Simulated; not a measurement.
The cost of calculations on Pt2Si

Pt2Si has 3 atoms, and is taken here as neutral and with spin multiplicity 1. A run at the CCSD(T)/def2-TZVPP level (154 basis functions) took 10 s, on 4 threads of an Arm Neoverse V1, building on an earlier run. Every run below took under a minute.

Neighbour distances: Pt–Si 2.07 Å. Single points, run with an electronic-structure code. Settings: core potential; started from an earlier run. Each one ran with 4 threads of an Arm Neoverse V1.

Method     Basis                       Energy (hartree)  Correlation energy (hartree)  HOMO–LUMO gap (eV)  Wall time  Notes
PBE-D4     def2-TZVP (117 functions)   −528.20121        –                             1.75                1.1 s      no search from other starts; also forces
revPBE-D4  def2-TZVP (117 functions)   −528.37625        –                             1.78                0.95 s     no search from other starts
B97M-V     def2-TZVP (117 functions)   −528.11352        –                             1.85                4.0 s      no search from other starts
r²SCAN-D4  def2-TZVP (117 functions)   −528.31773        –                             2.19                2.3 s      no search from other starts
HF         def2-TZVP (117 functions)   −525.78285        –                             7.77                0.60 s     no search from other starts
PBE0-D4    def2-TZVP (117 functions)   −528.09756        –                             3.36                1.4 s
ωB97M-V    def2-TZVP (117 functions)   −528.01524        –                             6.79                4.8 s      no search from other starts
PBE-QIDH   def2-TZVP (117 functions)   −527.64473        –                             –                   2.5 s      5 frozen orbitals; no search from other starts
MP2        def2-TZVP (117 functions)   −526.83154        −1.04869                      –                   0.85 s     5 frozen orbitals; no search from other starts
RPA@PBE    def2-TZVP (117 functions)   −527.04781        −1.32499                      –                   2.1 s      5 frozen orbitals; no search from other starts
CCSD(T)    def2-TZVPP (154 functions)  −527.11550        −1.32928                      –                   10 s       5 frozen orbitals; no search from other starts

No ratio to PBE-D4/def2-TZVP is drawn for the higher levels, since the runs differ in settings.

The CCSD(T)/def2-TZVPP run was launched with:
    dft run in.yaml --threads 4 --pin off --events-out ev --progress --plain --max-ram 3916MiB

Times are wall-clock times, each measured once on a shared host, where other jobs can slow it. The times of the program are those of a development build of December 2026. Unless noted, its times include a search for a lower state from other starts. Results belong to these settings; their convergence is not shown here.
